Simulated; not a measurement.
# CH7MgNSi at 2 levels of theory: results, times and hardware

CH7MgNSi (SMILES CN[SiH+][MgH2-]) has 11 atoms, and is taken here as neutral and with spin multiplicity 1. A run at the r²SCAN-D4/def2-SVP level (99 basis functions) finished in 2.3 s, on 2 threads of an Arm Neoverse V1. Every run below took under ten seconds.

Neighbour distances include: Mg–Si 2.64 Å, Si–N 1.71 Å, C–N 1.44 Å, Si–H 1.50 Å. Single points, computed with an electronic-structure code. Each one ran with 2 threads of an Arm Neoverse V1.

| Method | Basis | Energy (hartree) | Wall time | Notes |
| --- | --- | --- | --- | --- |
| r²SCAN-D4 | def2-SVP (99 functions) | −586.21941 | 2.3 s | no search from other starts |
| HF | STO-3G (35 functions) | −577.83788 | 0.14 s |  |

No ratio is drawn from the two times, since the runs differ in settings.

The r²SCAN-D4/def2-SVP run was launched with `dft run input.yaml --threads 2 --pin off --max-ram 4350MiB --events-out events.jsonl --progress --plain --runs-dir runs`.

Times are wall-clock times, each measured once on a host shared with other jobs, which makes it rough. The program was a development build of December 2026, and later builds may differ in speed. Unless noted, its times include a search for a lower state from other starts. The results hold for the settings shown, and need not be converged.
